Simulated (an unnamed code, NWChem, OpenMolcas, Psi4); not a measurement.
# What PBE and CCSD(T) cost for BaS

BaS has 2 atoms, and is taken here with a charge of +1 and with spin multiplicity 2. A run at the CCSD(T)/def2-QZVP level (130 basis functions) finished in 38 s in the unnamed code, on 1 thread of an Arm Neoverse V2.

Neighbour distances: Ba–S 2.51 Å. Single points, computed with the unnamed code. Settings: unrestricted; core potential. Hardware for each run: 1 thread of an Arm Neoverse V2.

| Method | Basis | Energy (hartree) | Correlation energy (hartree) | Wall time | Notes |
| --- | --- | --- | --- | --- | --- |
| PBE | def2-TZVP (77 functions) | −423.33077 | – | 28 s |  |
| SVWN5 | def2-TZVP (77 functions) | −422.03933 | – | 6.6 s |  |
| r²SCAN | def2-TZVP (77 functions) | −423.46935 | – | 79 s |  |
| HF | def2-TZVP (77 functions) | −422.49555 | – | 4.5 s |  |
| B3LYP | def2-TZVP (77 functions) | −423.51079 | – | 27 s |  |
| HSE06 | def2-TZVP (77 functions) | −423.33598 | – | 69 s |  |
| PBE0 | def2-TZVP (77 functions) | −423.34442 | – | 74 s |  |
| PBE-QIDH | def2-TZVP (77 functions) | −423.18310 | – | 89 s | 5 frozen orbitals |
| MP2 | def2-TZVP (77 functions) | −422.78655 | −0.29100 | 7.2 s | 5 frozen orbitals |
| RPA@PBE | def2-TZVP (77 functions) | −422.98140 | −0.50689 | 61 s | 5 frozen orbitals |
| CCSD(T) | def2-TZVP (77 functions) | −422.83281 | −0.33726 | 15 s | 5 frozen orbitals |
| CCSD(T) | def2-QZVP (130 functions) | −422.90024 | −0.38982 | 38 s | 5 frozen orbitals |

No ratio to PBE/def2-TZVP is drawn for the higher levels, because of different settings or searches for a lower state. MP2/def2-TZVP gives 86 % of the correlation energy of CCSD(T)/def2-TZVP.

The geometry is the same as above. Single points, computed with Psi4 1.11. Settings: def2-TZVP (77 functions); unrestricted; core potential.

| Method | Energy (hartree) | Correlation energy (hartree) | Hardware | Notes |
| --- | --- | --- | --- | --- |
| PBE | −423.33077 | – | 1 thread, Intel Xeon Platinum 8581C (Emerald Rapids) |  |
| r²SCAN | −423.46943 | – | 1 thread, Intel Xeon Platinum 8259CL (Cascade Lake) | also forces |
| HF | −422.49554 | – | 1 thread, AMD EPYC 9R45 (Zen 5) | also forces |
| ωB97X-V | −423.40768 | – | 1 thread, Intel Xeon Platinum 8488C (Sapphire Rapids) |  |
| DSD-PBEP86 | −423.06779 | – | 1 thread, Intel Xeon Platinum 8488C (Sapphire Rapids) | 5 frozen orbitals |
| MP2 | −422.78686 | −0.29132 | 1 thread, AMD EPYC 9R45 (Zen 5) | 5 frozen orbitals |
| MP3 | −422.81887 | −0.32333 | 1 thread, Intel Xeon Platinum 8488C (Sapphire Rapids) | 5 frozen orbitals |
| CCSD(T) | −422.83291 | −0.33736 | 1 thread, Intel Xeon Platinum 8581C (Emerald Rapids) | 5 frozen orbitals |

MP2 gives 86 % of the correlation energy of CCSD(T).

The geometry is the same as above. Single points, computed with NWChem 7.3.0. Settings: def2-TZVP (77 functions); unrestricted; core potential.

| Method | Energy (hartree) | Correlation energy (hartree) | Hardware | Notes |
| --- | --- | --- | --- | --- |
| PBE | −423.32923 | – | 1 thread, AMD EPYC 9R14 (Zen 4) |  |
| r²SCAN | −423.46935 | – | 1 thread, Intel Xeon Platinum 8375C (Ice Lake) |  |
| HF | −422.49554 | – | 1 thread, Intel Xeon 6975P-C (Granite Rapids) |  |
| PBE0 | −423.34441 | – | 1 thread, Intel Xeon Platinum 8375C (Ice Lake) |  |
| B2PLYP | −423.26945 | – | 1 thread, Intel Xeon Platinum 8375C (Ice Lake) | 5 frozen orbitals |
| MP2 | −422.78686 | −0.29132 | 1 thread, Intel Xeon 6975P-C (Granite Rapids) | 5 frozen orbitals |
| MP3 | −422.81836 | −0.32281 | 1 thread, Intel Xeon Platinum 8375C (Ice Lake) | 5 frozen orbitals |
| CCSD(T) | −422.83291 | −0.33736 | 1 thread, AMD EPYC 9R14 (Zen 4) | 5 frozen orbitals |

MP2 gives 86 % of the correlation energy of CCSD(T).

The geometry is the same as above. Single points, computed with OpenMolcas 26.06. Settings: def2-TZVP (77 functions); core potential. Each run used 1 thread of an Arm Neoverse V1.

| Method | Energy (hartree) | Notes |
| --- | --- | --- |
| PBE | −423.33077 | unrestricted |
| r²SCAN | −423.46927 | unrestricted |
| HF | −422.49518 | unrestricted |
| B3LYP | −423.51079 | unrestricted |
| CCSD(T) | −422.82973 | 5 frozen orbitals; restricted open-shell |

The CCSD(T)/def2-QZVP run was launched with `dft run job.yaml --threads 1 --pin off --max-ram 3480MiB --events-out events.jsonl --progress --plain --runs-dir runs`.

Times are wall-clock times, each measured once on a shared host, where other jobs can slow it. The unnamed code was a development build of December 2026, and later builds may differ in speed. Unless noted, its times include a search for a lower state from other starts. Results belong to these settings; their convergence is not shown here.
